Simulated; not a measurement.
Timings for CH5AlFNO: PBE, CCSD(T) and more

CH5AlFNO has 10 atoms, and is taken here as neutral and with spin multiplicity 1. A run at the CCSD(T)/def2-TZVPP level (236 basis functions) needed 2.0 min, on 4 threads of an Arm Neoverse V1.

Neighbour distances include: Al–O 1.72 Å, Al–C 2.12 Å, C–F 1.31 Å, C–N 1.29 Å. Single points, run with an electronic-structure code. Each run used 4 threads of an Arm Neoverse V1.

Method     Basis                       Energy (hartree)  Correlation energy (hartree)  HOMO–LUMO gap (eV)  Dipole (D)  Wall time  Notes
PBE-D4     def2-TZVPP (236 functions)  −513.08019        –                             3.02                6.56        2.1 s      also forces
r²SCAN-D4  def2-TZVPP (236 functions)  −513.34881        –                             3.53                6.69        3.9 s      also forces
B3LYP-D4   def2-TZVPP (236 functions)  −513.54578        –                             4.97                6.71        3.5 s      also forces
PBE0-D4    def2-TZVPP (236 functions)  −513.10662        –                             5.41                –           2.3 s
ωB97X-V    def2-TZVPP (236 functions)  −513.37813        –                             10.24               –           6.5 s
B2PLYP     def2-TZVPP (236 functions)  −513.21094        –                             –                   –           4.6 s      9 frozen orbitals
MP2        def2-QZVPP (448 functions)  −512.63309        −1.01359                      –                   –           17 s       9 frozen orbitals
CCSD(T)    def2-TZVPP (236 functions)  −512.60238        −1.00291                      –                   –           2.0 min    9 frozen orbitals

With matching settings and hardware, r²SCAN-D4/def2-TZVPP took about 1.9 times as long as PBE-D4/def2-TZVPP, and B3LYP-D4/def2-TZVPP about 1.7 times. No ratio to PBE-D4/def2-TZVPP is drawn for the other higher levels, since the runs differ in settings.

Neighbour distances at the start include: Al–O 1.75 Å, Al–C 2.12 Å, C–F 1.32 Å, C–N 1.31 Å. Geometry optimisations, computed with an electronic-structure code.

Method     Basis                      Energy (hartree)  Dipole (D)  Wall time  Hardware
r²SCAN-D4  def2-SVP (99 functions)    −512.92888        6.68        47 s       1 thread, Intel Xeon 6975P-C (Granite Rapids)
PBE0-D4    def2-TZVP (191 functions)  −513.10295        6.78        30 s       4 threads, Arm Neoverse V1

No cost ratio is given, since the runs differ in hardware and settings.

The CCSD(T)/def2-TZVPP run was launched with:
    dft run in.yaml --threads 4 --pin off --events-out ev --progress --plain --max-ram 10444MiB

Times are wall-clock times, each measured once on a shared host, where other jobs can slow it. The times of the program are those of a development build of December 2026. Unless noted, its times include a search for a lower state from other starts. The results hold for the settings shown, and need not be converged.
